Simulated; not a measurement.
# SnSi2H2ClF: results and run times by method

SnSi2H2ClF (SMILES F[SiH](Cl)[Sn]#[SiH]) has 7 atoms, and is taken here as neutral and with spin multiplicity 1. A run at the r²SCAN-D4/def2-SVP level (104 basis functions) needed 2.6 s, on 2 threads of an Intel Xeon Platinum 8259CL (Cascade Lake).

Neighbour distances: Sn–Si 2.37 to 2.60 Å, Si–Cl 2.03 Å, Si–F 1.63 Å, Si–H 1.46 to 1.47 Å. Single points, computed with an electronic-structure code. Each one ran with 2 threads of an Intel Xeon Platinum 8259CL (Cascade Lake).

| Method | Basis | Energy (hartree) | HOMO–LUMO gap (eV) | Wall time | Notes |
| --- | --- | --- | --- | --- | --- |
| r²SCAN-D4 | def2-SVP (104 functions) | −1354.11829 | 1.27 | 2.6 s | no search from other starts; core potential |
| HF | STO-3G (61 functions) | −7088.22771 | – | 1.6 s |  |

No ratio is drawn from the two times, since the runs differ in settings.

The r²SCAN-D4/def2-SVP run was launched with `dft run input.yaml --threads 2 --pin off --max-ram 4350MiB --events-out events.jsonl --progress --plain --runs-dir runs`.

Each time is the wall time of a single run on a shared host, where other jobs can slow it. The program was a development build of December 2026, and later builds may differ in speed. Unless noted, its times include a search for a lower state from other starts. Results belong to these settings; their convergence is not shown here.
